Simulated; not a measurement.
# How long does B2GP-PLYP take for Ga2S3?

Ga2S3 has 5 atoms, and is taken here with a charge of +1 and with spin multiplicity 2. A run at the B2GP-PLYP/6-31G level (93 basis functions) finished in 20 s, on 4 threads of an Intel Xeon Platinum 8375C (Ice Lake). Every run below took under a minute.

Neighbour distances: Ga–S 2.02 to 2.21 Å. Single points, run with an electronic-structure code. Settings: unrestricted; no search from other starts. Each run used 4 threads of an Intel Xeon Platinum 8375C (Ice Lake).

| Method | Basis | Energy (hartree) | Wall time | Notes |
| --- | --- | --- | --- | --- |
| PBE-D4 | def2-TZVP (207 functions) | −5043.05470 | 8.5 s | started from an earlier run |
| r²SCAN-D4 | def2-TZVP (207 functions) | −5044.02613 | 21 s | started from an earlier run |
| PBE0-D4 | def2-TZVP (207 functions) | −5043.20111 | 15 s |  |
| B2GP-PLYP | 6-31G (93 functions) | −5041.60726 | 20 s | 33 frozen orbitals; also forces |

No ratio to PBE-D4/def2-TZVP is drawn for r²SCAN-D4/def2-TZVP, PBE0-D4/def2-TZVP or B2GP-PLYP/6-31G, because of different settings or a start from an earlier run.

The B2GP-PLYP/6-31G run was launched with `dft run in.yaml --threads 4 --pin off --events-out ev --progress --plain --max-ram 8704MiB`.

Each time is the wall time of a single run on a host shared with other jobs, which makes it rough. The program was a development build of December 2026, and later builds may differ in speed. Results belong to these settings; their convergence is not shown here.
